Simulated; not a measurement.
# C2H6FIn at 2 levels of theory: results, times and hardware

C2H6FIn has 10 atoms, and is taken here as neutral and with spin multiplicity 1. A run at the CCSD(T)/def2-SVP level (98 basis functions) took 10 s, on 2 threads of an Arm Neoverse V1.

Neighbour distances include: In–F 2.49 Å, In–C 2.21 Å, C–F 1.44 Å, C–C 1.50 Å. Single points, run with an electronic-structure code. Settings: core potential. Hardware for each run: 2 threads of an Arm Neoverse V1.
- MP2 (def2-TZVPP, 227 functions; 7 frozen orbitals): 5.4 s; energy −368.80810 hartree, correlation energy −0.89616 hartree
- CCSD(T) (def2-SVP, 98 functions; 7 frozen orbitals): 10 s; energy −368.31856 hartree, correlation energy −0.62521 hartree

No cost ratio is given, since the runs differ in settings.

The CCSD(T)/def2-SVP run was launched with `dft run input.yaml --threads 2 --pin off --max-ram 4350MiB --events-out events.jsonl --progress --plain --runs-dir runs`.

Times are wall-clock times, each measured once on a host shared with other jobs, which makes it rough. The times of the program are those of a development build of December 2026. Unless noted, its times include a search for a lower state from other starts. Results belong to these settings; their convergence is not shown here.
